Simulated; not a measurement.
# Timings for Sr8CaHf7O24: PBEsol and HSE06

The system is a supercell of composition Sr8CaHf7O24. A run at the HSE06 level (40 atoms, 1×1×1 shifted k mesh) finished in 21 s, on one NVIDIA GB200 GPU and 8 threads of an Arm Neoverse V2. Every run below took under five minutes.

Cell: 40 atoms, edges of 8.211 Å, angles of 90°, 13.84 Å³ per atom. Single point with forces, populations and analysis of states, computed with an electronic-structure code. Settings: plane waves to 420 eV with PAW; a 1×1×1 shifted k mesh; spin-polarised; symmetry off. HSE06 took 21 s on one NVIDIA GB200 GPU and 8 threads of an Arm Neoverse V2. Result: gap 0.61 eV, largest force 0.961 eV/Å, net moment 2.00 μB.

At one k point in this cell, the results of HSE06 may be off. The forces show that the atoms are well away from equilibrium.

Starting cell: 40 atoms, edges of 8.211 Å, angles of 90°, 13.84 Å³ per atom. Its atoms' positions may differ from those above. Relaxation of the atoms, computed with an electronic-structure code. Further output: populations. Settings: plane waves to 420 eV with PAW; a 1×1×1 shifted k mesh; no spin polarisation; symmetry off. PBEsol took 85 s on 8 threads of an Intel Xeon 6975P-C (Granite Rapids). Result: gap 0.03 eV.

The HSE06 run was launched with `dft run in.yaml --threads 8 --pin off --max-ram 118750MiB --runs-dir r --events-out ev --progress --plain --backend cuda --devices 0, --max-vram 170GiB`.

Times are wall-clock times, each measured once on a shared host, where other jobs can slow it. Other jobs may have used the GPU too. The program was a development build of December 2026, and later builds may differ in speed. With spin, its times can include a search for a lower state. Gaps lie between the cell's highest filled and lowest empty level on the k mesh. The 1×1×1 mesh is coarse, and a denser one would cost more. Results belong to these settings; their convergence is not shown here.
